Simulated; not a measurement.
# Ge10H14 at 3 levels of theory: results, times and hardware

Ge10H14 has 24 atoms, and is taken here with a charge of −1 and with spin multiplicity 2. A run at the PBE0-D4/def2-TZVP level (564 basis functions) finished in 5.5 s, on one NVIDIA H100 GPU and 4 threads of an AMD EPYC 7R13 (Zen 3). Every run below took under ten seconds.

Neighbour distances: Ge–Ge 2.44 to 2.49 Å, Ge–H 1.56 to 1.57 Å. Single points, computed with an electronic-structure code. Settings: def2-TZVP (564 functions); unrestricted; no search from other starts; density fitting. Hardware for each run: one NVIDIA H100 GPU and 4 threads of an AMD EPYC 7R13 (Zen 3).

| Method | Energy (hartree) | Wall time | Notes |
| --- | --- | --- | --- |
| PBE-D4 | −20775.58508 | 4.8 s | started from an earlier run |
| r²SCAN-D4 | −20778.64057 | 5.5 s | started from an earlier run |
| PBE0-D4 | −20776.13586 | 5.5 s |  |

No ratio to PBE-D4 is drawn for r²SCAN-D4 or PBE0-D4, because of different settings or a start from an earlier run. A busy host probably lengthened the runs of PBE-D4, r²SCAN-D4 and PBE0-D4.

The PBE0-D4 run was launched with `dft run in.yaml --threads 4 --pin off --events-out ev --progress --plain --max-ram 46080MiB --backend cuda --devices 0, --max-vram 37GiB`.

Times are wall-clock times, each measured once on a shared host, where other jobs can slow it. Other jobs may have used the GPU too. The times of the program are those of a development build of December 2026. Results belong to these settings; their convergence is not shown here.
